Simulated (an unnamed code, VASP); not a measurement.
# YWSb3: results and run times by method

The system is a crystal of composition YWSb3. A relaxation of cell and atoms at the r²SCAN+rVV10 level (5 atoms, 4×4×4 k mesh) finished in 10 min in VASP, with 1 MPI rank on an AMD EPYC (Zen 5).

Starting cell: 5 atoms, space group Pm-3m, edges of 5.215 Å, angles of 90°, 28.37 Å³ per atom. Relaxation of cell and atoms, computed with VASP 6.6.1. Settings: plane waves to 550 eV with PAW (Sb, W_sv, Y_sv); a 4×4×4 k mesh; no spin polarisation. r²SCAN+rVV10 took 10 min with 1 MPI rank on an AMD EPYC (Zen 5). Result: relaxed volume 28.86 Å³/atom, no gap.

The time of r²SCAN+rVV10 includes a first relaxation with PBE, which took 80 s.

Starting cell: 10 atoms, space group P1, edges of 10.296, 5.241 and 5.222 Å, angles of 87.9°, 90.9° and 89.2°, 28.15 Å³ per atom. Relaxation of cell and atoms, run with the unnamed code. Settings: plane waves to 420 eV with PAW; a 2×4×4 k mesh; no spin polarisation; PBEsol. Result: relaxed volume 23.62 Å³/atom, no gap.

Each step of the r²SCAN+rVV10 run was launched with `mpirun -np 1 vasp_std > vasp.out`.

Each time is the wall time of a single run on a shared host, where other jobs can slow it. The results hold for the settings shown, and need not be converged.
